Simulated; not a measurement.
# What PBE and HSE06 cost for In32CO48

The system is a supercell of composition In32CO48 with a charge of −1 per cell. A run at the HSE06 level (81 atoms, 1×1×1 k mesh) took 7.1 min, on 8 threads of an Arm Neoverse V2, building on an earlier run.

Cell: 81 atoms, edges of 10.289 Å, angles of 90°, 13.45 Å³ per atom. Single points with forces, run with an electronic-structure code. Settings: spin-polarised; total moment held. Each one ran with 8 threads of an Arm Neoverse V2.
- PBE (plane waves to 420 eV with PAW (an earlier set); 2×2×2 shifted mesh; started from an earlier run; also populations, field gradients and analysis of states): 3.7 min; gap 0.66 eV, largest force 0.096 eV/Å, net moment 1.00 μB
- r²SCAN (plane waves to 500 eV with PAW (an earlier set); 1×1×1 mesh): 42 s; gap 1.40 eV, largest force 0.283 eV/Å, net moment 1.00 μB
- HSE06 (plane waves to 420 eV with PAW (an earlier set); 1×1×1 mesh; started from an earlier run; also populations, field gradients and analysis of states): 7.1 min; gap 2.15 eV, largest force 0.336 eV/Å, net moment 1.00 μB

No ratio to PBE is drawn for r²SCAN or HSE06, since the runs differ in settings. At one k point in this cell, the results of HSE06 may be off.

The HSE06 run was launched with `dft run input.yaml --threads 8 --pin off --max-ram 19783MiB --backend cpu --events-out ev --progress --plain --runs-dir out`.

Each time is the wall time of a single run on a shared host, where other jobs can slow it. The program was a development build of December 2026, and later builds may differ in speed. With spin, its times can include a search for a lower state. Gaps lie between the cell's highest filled and lowest empty level on the k mesh. The results hold for the settings shown, and need not be converged.
